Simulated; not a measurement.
# How long does CCSD(T) take for C4H6BN?

C4H6BN (SMILES CC1=CBC1=N) has 12 atoms, and is taken here as neutral and with spin multiplicity 1. A run at the CCSD(T)/def2-TZVPP level (270 basis functions) needed 4.1 min, on 4 threads of an Arm Neoverse V1. Every run below took under five minutes.

Neighbour distances include: C–N 1.27 Å, C–C 1.37 to 1.49 Å, B–C 1.53 to 1.60 Å, N–H 1.02 Å. Single points, computed with an electronic-structure code. Each one ran with 4 threads of an Arm Neoverse V1.

| Method | Basis | Energy (hartree) | Correlation energy (hartree) | HOMO–LUMO gap (eV) | Dipole (D) | Wall time | Notes |
| --- | --- | --- | --- | --- | --- | --- | --- |
| LDA | def2-TZVPP (270 functions) | −233.47440 | – | 2.64 | – | 1.6 s |  |
| BLYP-D4 | def2-TZVPP (270 functions) | −235.57774 | – | 2.85 | – | 2.8 s |  |
| B97M-V | def2-TZVPP (270 functions) | −235.66742 | – | 3.54 | – | 12 s |  |
| r²SCAN-D4 | def2-TZVPP (270 functions) | −235.51306 | – | 3.33 | 1.98 | 6.0 s | also forces |
| HSE06-D4 | def2-TZVPP (270 functions) | −235.35877 | – | 4.41 | – | 3.7 s |  |
| LC-ωPBE | def2-TZVPP (270 functions) | −235.47920 | – | 10.23 | – | 3.3 s |  |
| PBE0-D4 | def2-TZVPP (270 functions) | −235.37292 | – | 5.20 | – | 3.6 s |  |
| B2PLYP | def2-TZVPP (270 functions) | −235.44457 | – | – | – | 8.0 s | 6 frozen orbitals |
| MP2 | def2-QZVPP (522 functions) | −235.11806 | −0.98606 | – | – | 38 s | 6 frozen orbitals |
| RPA@PBE | def2-TZVPP (270 functions) | −235.57722 | −1.51315 | – | – | 8.0 s | 6 frozen orbitals |
| CCSD(T) | def2-TZVPP (270 functions) | −235.13107 | −1.00931 | – | – | 4.1 min | 6 frozen orbitals |

With matching settings and hardware, B2PLYP/def2-TZVPP took about 5.0 times as long as LDA/def2-TZVPP, RPA@PBE/def2-TZVPP about 5.0 times and CCSD(T)/def2-TZVPP about 150 times. No ratio to LDA/def2-TZVPP is drawn for r²SCAN-D4/def2-TZVPP or MP2/def2-QZVPP, since the runs differ in settings.

The CCSD(T)/def2-TZVPP run was launched with `dft run in.yaml --threads 4 --pin off --events-out ev --progress --plain --max-ram 10444MiB`.

Each time is the wall time of a single run on a host shared with other jobs, which makes it rough. The times of the program are those of a development build of December 2026. Unless noted, its times include a search for a lower state from other starts. Results belong to these settings; their convergence is not shown here.
